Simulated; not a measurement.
# Timings for C4H3ClF4: r²SCAN, CCSD(T) and more

C4H3ClF4 (SMILES C=C(Cl)C(F)C(F)(F)F) has 12 atoms, and is taken here as neutral and with spin multiplicity 1. A run at the CCSD(T)/def2-SVP level (145 basis functions) needed 56 s, on 4 threads of an Arm Neoverse V1. Every run below took under a minute.

Neighbour distances: C–Cl 1.75 Å, C–F 1.34 to 1.37 Å, C–C 1.33 to 1.54 Å, C–H 1.09 to 1.10 Å. Single points, computed with an electronic-structure code. Each one ran with 4 threads of an Arm Neoverse V1.

| Method | Basis | Energy (hartree) | Correlation energy (hartree) | Wall time | Notes |
| --- | --- | --- | --- | --- | --- |
| MP2 | def2-TZVPP (332 functions) | −1012.51433 | −1.81471 | 13 s | 13 frozen orbitals |
| CCSD(T) | def2-SVP (145 functions) | −1011.34426 | −1.47538 | 56 s | 13 frozen orbitals |

No ratio is drawn from the two times, since the runs differ in settings.

Another geometry was used too. Neighbour distances: C–Cl 1.73 Å, C–F 1.33 to 1.37 Å, C–C 1.32 to 1.54 Å, C–H 1.07 to 1.10 Å. Single point, run with an electronic-structure code. Settings: def2-SVP (145 functions); no search from other starts. r²SCAN-D4 took 2.1 s on 4 threads of an Arm Neoverse V1. Result: energy −1012.93407 hartree.

The CCSD(T)/def2-SVP run was launched with `dft run input.yaml --threads 4 --pin off --max-ram 7830MiB --events-out events.jsonl --progress --plain --runs-dir runs`.

Each time is the wall time of a single run on a shared host, where other jobs can slow it. The times of the program are those of a development build of December 2026. Unless noted, its times include a search for a lower state from other starts. Results belong to these settings; their convergence is not shown here.
